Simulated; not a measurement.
The cost of calculations on Al2H4Br2

Al2H4Br2 (SMILES [AlH2-]1[Br+][AlH2-][Br+]1) has 8 atoms, and is taken here as neutral and with spin multiplicity 1. A run at the CCSD(T)/def2-TZVPP level (236 basis functions) took 2.5 min, on 4 threads of an Arm Neoverse V2.

Neighbour distances: Al–Br 2.46 Å, Al–H 1.57 Å. Single points, computed with an electronic-structure code. Each run used 4 threads of an Arm Neoverse V2.

Method      Basis                       Energy (hartree)  Correlation energy (hartree)  HOMO–LUMO gap (eV)  Wall time  Notes
LDA         def2-TZVPP (236 functions)  −5626.46255       –                             4.97                1.1 s
BLYP-D4     def2-TZVPP (236 functions)  −5635.78443       –                             5.28                2.1 s
B97M-V      def2-TZVPP (236 functions)  −5634.69668       –                             5.90                9.0 s
r²SCAN-D4   def2-TZVPP (236 functions)  −5635.64622       –                             5.93                4.7 s      also forces
HF          def2-TZVPP (236 functions)  −5631.16054       –                             –                   15 s       also forces
HSE06-D4    def2-TZVPP (236 functions)  −5634.90241       –                             6.47                3.8 s
PBE0-D4     def2-TZVPP (236 functions)  −5634.90651       –                             7.23                3.3 s
r²SCANh-D4  def2-TZVPP (236 functions)  −5635.64266       –                             6.63                6.0 s
B2PLYP      def2-TZVPP (236 functions)  −5634.72264       –                             –                   5.5 s      28 frozen orbitals
MP2         def2-QZVPP (438 functions)  −5632.65427       −1.38075                      –                   23 s       28 frozen orbitals
RPA@PBE     def2-TZVPP (236 functions)  −5632.28518       −1.18632                      –                   5.5 s      28 frozen orbitals
CCSD(T)     def2-TZVPP (236 functions)  −5631.95370       −0.79316                      –                   2.5 min    28 frozen orbitals

With matching settings and hardware, B2PLYP/def2-TZVPP took about 5.0 times as long as LDA/def2-TZVPP, RPA@PBE/def2-TZVPP about 5.0 times and CCSD(T)/def2-TZVPP about 140 times. No ratio to LDA/def2-TZVPP is drawn for r²SCAN-D4/def2-TZVPP or MP2/def2-QZVPP, since the runs differ in settings.

The CCSD(T)/def2-TZVPP run was launched with:
    dft run in.yaml --threads 4 --pin off --events-out ev --progress --plain --max-ram 10444MiB

Each time is the wall time of a single run on a shared host, where other jobs can slow it. The times of the program are those of a development build of December 2026. Unless noted, its times include a search for a lower state from other starts. The results hold for the settings shown, and need not be converged.
